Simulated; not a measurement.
# How long does r²SCAN take for GaBiSe3?

The system is a crystal of composition GaBiSe3. A run at the r²SCAN level (5 atoms, 12×12×12 k mesh) needed 2.9 min, on 1 thread of an Intel Xeon at 2.7 GHz. Every run below took under ten minutes.

Cell: 5 atoms, space group R3m, edges of 10.661 Å, angles of 22°, 29.84 Å³ per atom. Single points with forces and stress, computed with an electronic-structure code. Settings: a 12×12×12 k mesh; no spin polarisation. Each run used 1 thread of an Intel Xeon at 2.7 GHz.

| Method | Basis | Gap (eV) | Pressure (GPa) | Largest force (eV/Å) | Wall time | Notes |
| --- | --- | --- | --- | --- | --- | --- |
| PBE | PAW, 420 eV | 0.32 | 0.0 | 0.006 | 8.4 min | also bands on a path, DOS, Bader charges, populations and fields on a grid |
| r²SCAN | PAW, 500 eV | 0.58 | −1.6 | 0.220 | 2.9 min |  |

No cost ratio is given, since the runs differ in settings.

The r²SCAN run was launched with `dft run input.yaml --threads 1 --pin off --max-ram 2560MiB --backend cpu --events-out ev --progress --plain --runs-dir out`.

Times are wall-clock times, each measured once on a host shared with other jobs, which makes it rough. The program was a development build of December 2026, and later builds may differ in speed. Gaps are read on the k mesh, which can miss the band edges. Results belong to these settings; their convergence is not shown here.
